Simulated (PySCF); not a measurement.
# The cost of calculations on C4H7O2

C4H7O2 (SMILES [CH2]C(=O)OCC) has 13 atoms, and is taken here as neutral and with spin multiplicity 2. A run at the PBE0-D3(BJ)/def2-TZVP level (228 basis functions) needed 39 s in PySCF, on 1 thread of an Arm Neoverse N1. Every run below took under a minute.

Neighbour distances: C–O 1.21 to 1.42 Å, C–C 1.45 to 1.51 Å, C–H 1.09 to 1.10 Å. Single points, computed with PySCF 2.14.0 (with in-house routines). Settings: def2-TZVP (228 functions); unrestricted; density fitting. Hardware for each run: 1 thread of an Arm Neoverse N1.

| Method | Energy (hartree) | Dipole (D) | Wall time |
| --- | --- | --- | --- |
| OPBE | −307.01564 | 1.77 | 46 s |
| PBE0-D3(BJ) | −306.82069 | 1.84 | 39 s |

On like hardware and at like settings, PBE0-D3(BJ) took about 0.85 times as long as OPBE. A ratio under one can come from fewer iterations or a quieter host.

Times are wall-clock times, each measured once on a host shared with other jobs, which makes it rough. Results belong to these settings; their convergence is not shown here.
